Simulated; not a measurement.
# GaH3Se: results and run times by method

GaH3Se has 5 atoms, and is taken here with a charge of +1 and with spin multiplicity 2. A run at the CCSD(T)/aug-cc-pVDZ level (99 basis functions) finished in 3.1 min, on 1 thread of an Arm Neoverse V2. Every run below took under five minutes.

Neighbour distances: Ga–Se 2.32 Å, Se–H 1.47 Å, Ga–H 1.56 Å. Single points, run with an electronic-structure code. Settings: aug-cc-pVDZ (99 functions); unrestricted. Each run used 1 thread of an Arm Neoverse V2.

| Method | Energy (hartree) | Correlation energy (hartree) | Wall time | Notes |
| --- | --- | --- | --- | --- |
| PBE | −4327.15758 | – | 39 s |  |
| SVWN5 | −4321.35294 | – | 18 s |  |
| r²SCAN | −4327.79129 | – | 50 s |  |
| HF | −4324.49106 | – | 14 s |  |
| B3LYP | −4327.90707 | – | 28 s |  |
| PBE0 | −4327.28053 | – | 31 s |  |
| ωB97M-V | −4327.57081 | – | 3.4 min |  |
| B2PLYP | −4326.98863 | – | 32 s | 18 frozen orbitals |
| MP2 | −4324.69622 | −0.20516 | 63 s | 18 frozen orbitals |
| RPA@PBE | −4324.85926 | −0.41400 | 61 s | 18 frozen orbitals |
| CCSD(T) | −4324.73839 | −0.24733 | 3.1 min | 18 frozen orbitals |

No ratio to PBE is drawn for the higher levels, because of different settings or searches for a lower state. MP2 gives 83 % of the correlation energy of CCSD(T).

The CCSD(T) run was launched with `dft run job.yaml --threads 1 --pin off --max-ram 2610MiB --events-out events.jsonl --progress --plain --runs-dir runs`.

Each time is the wall time of a single run on a host shared with other jobs, which makes it rough. The program was a development build of December 2026, and later builds may differ in speed. Unless noted, its times include a search for a lower state from other starts. Results belong to these settings; their convergence is not shown here.
